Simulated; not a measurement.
# Timings for CH5AlBeO2: HF and r²SCAN

CH5AlBeO2 (SMILES C[O][Be][O][AlH2]) has 10 atoms, and is taken here as neutral and with spin multiplicity 1. A run at the r²SCAN-D4/def2-SVP level (94 basis functions) needed 1.6 s, on 2 threads of an Arm Neoverse V2. Every run below took under ten seconds.

Neighbour distances include: Al–O 1.65 Å, C–O 1.38 Å, Be–O 1.36 to 1.44 Å, Al–H 1.54 Å. Single points, computed with an electronic-structure code. Each one ran with 2 threads of an Arm Neoverse V2.
- r²SCAN-D4 (def2-SVP, 94 functions; no search from other starts): 1.6 s; energy −448.50710 hartree
- HF (STO-3G, 34 functions): 0.20 s; energy −441.63519 hartree

No ratio is drawn from the two times, since the runs differ in settings.

The r²SCAN-D4/def2-SVP run was launched with `dft run input.yaml --threads 2 --pin off --max-ram 4350MiB --events-out events.jsonl --progress --plain --runs-dir runs`.

Each time is the wall time of a single run on a host shared with other jobs, which makes it rough. The times of the program are those of a development build of December 2026. Unless noted, its times include a search for a lower state from other starts. Results belong to these settings; their convergence is not shown here.
